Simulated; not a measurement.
# The cost of calculations on C9H10

C9H10 (SMILES c1ccc2c(c1)CCC2) has 19 atoms, and is taken here as neutral and with spin multiplicity 1. A run at the CCSD(T)/def2-TZVPP level (419 basis functions) finished in 17 s, on one NVIDIA H100 GPU and 2 threads of an AMD EPYC 7R13 (Zen 3). Every run below took under a minute.

Neighbour distances: C–C 1.38 to 1.54 Å, C–H 1.08 to 1.10 Å. Single points, computed with an electronic-structure code. Hardware for each run: one NVIDIA H100 GPU and 2 threads of an AMD EPYC 7R13 (Zen 3).

| Method | Basis | Energy (hartree) | Correlation energy (hartree) | HOMO–LUMO gap (eV) | Dipole (D) | Wall time | Notes |
| --- | --- | --- | --- | --- | --- | --- | --- |
| BLYP-D4 | def2-TZVPP (419 functions) | −348.98110 | – | 4.64 | – | 2.6 s |  |
| revPBE-D4 | def2-TZVPP (419 functions) | −349.07324 | – | 4.68 | – | 2.3 s |  |
| B97M-V | def2-TZVPP (419 functions) | −349.13599 | – | 5.04 | – | 3.6 s |  |
| r²SCAN-D4 | def2-TZVPP (419 functions) | −348.90804 | – | 5.00 | 0.69 | 3.4 s | also forces |
| HSE06-D4 | def2-TZVPP (419 functions) | −348.68528 | – | 5.75 | – | 2.8 s |  |
| PBE0-D4 | def2-TZVPP (419 functions) | −348.70705 | – | 6.52 | – | 2.3 s |  |
| ωB97X-V | def2-TZVPP (419 functions) | −349.01622 | – | 10.71 | – | 5.5 s |  |
| PBE-QIDH | def2-TZVPP (419 functions) | −348.63603 | – | – | – | 3.7 s | 9 frozen orbitals |
| MP2 | def2-QZVPP (813 functions) | −348.32118 | −1.53924 | – | – | 6.0 s | 9 frozen orbitals |
| RPA@PBE | def2-TZVPP (419 functions) | −349.01129 | −2.31984 | – | – | 7.0 s | 9 frozen orbitals |
| CCSD(T) | def2-TZVPP (419 functions) | −348.33354 | −1.56612 | – | – | 17 s | 9 frozen orbitals |

No ratio to BLYP-D4/def2-TZVPP is drawn for the higher levels, because of different settings or a GPU on a shared host.

The CCSD(T)/def2-TZVPP run was launched with `dft run in.yaml --threads 2 --pin off --events-out ev --progress --plain --max-ram 22528MiB --backend cuda --devices 0, --max-vram 18GiB`.

Each time is the wall time of a single run on a shared host, where other jobs can slow it. Other jobs may have used the GPU too. The program was a development build of December 2026, and later builds may differ in speed. Unless noted, its times include a search for a lower state from other starts. Results belong to these settings; their convergence is not shown here.
